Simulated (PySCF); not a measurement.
# The cost of calculations on C8H7

C8H7 (SMILES C=CC1=CC=C=C[CH-]1) has 15 atoms, and is taken here with a charge of −1 and with spin multiplicity 1. A run at the PBE0-D3(BJ)/ma-def2-SVP level (179 basis functions) needed 18 s in PySCF, on 1 thread of an Arm Neoverse N1. Every run below took under a minute.

Neighbour distances: C–C 1.34 to 1.44 Å, C–H 1.08 to 1.10 Å. Single points, run with PySCF 2.14.0 (with in-house routines). Settings: ma-def2-SVP (179 functions); density fitting. Each run used 1 thread of an Arm Neoverse N1.

| Method | Energy (hartree) | HOMO–LUMO gap (eV) | Wall time | Notes |
| --- | --- | --- | --- | --- |
| M06 | −308.62437 | 4.09 | 38 s | continuum solvent, dimethylsulfoxide |
| PBE0-D3(BJ) | −308.42342 | 2.99 | 18 s |  |

No ratio is drawn from the two times, since the runs differ in settings.

Each time is the wall time of a single run on a shared host, where other jobs can slow it. Results belong to these settings; their convergence is not shown here.
